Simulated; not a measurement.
The cost of calculations on GeSi3H2

GeSi3H2 (SMILES [Si]1[Si]2=[GeH][SiH]12) has 6 atoms, and is taken here as neutral and with spin multiplicity 1. A run at the r²SCAN-D4/def2-SVP level (96 basis functions) finished in 1.5 s, on 1 thread of an Intel Xeon 6975P-C (Granite Rapids).

Neighbour distances: Ge–Si 2.43 to 2.49 Å, Si–Si 2.24 to 2.48 Å, Ge–H 1.71 Å, Si–H 1.49 Å. Single points, computed with an electronic-structure code. Hardware for each run: 1 thread of an Intel Xeon 6975P-C (Granite Rapids).

Method     Basis                    Energy (hartree)  HOMO–LUMO gap (eV)  Wall time  Notes
r²SCAN-D4  def2-SVP (96 functions)  −2945.96623       0.94                1.5 s      no search from other starts
HF         STO-3G (47 functions)    −2909.48994       –                   0.36 s

No cost ratio is given, since the runs differ in settings.

The r²SCAN-D4/def2-SVP run was launched with:
    dft run input.yaml --threads 1 --pin off --max-ram 2610MiB --events-out events.jsonl --progress --plain --runs-dir runs

Times are wall-clock times, each measured once on a shared host, where other jobs can slow it. The times of the program are those of a development build of December 2026. Unless noted, its times include a search for a lower state from other starts. The results hold for the settings shown, and need not be converged.
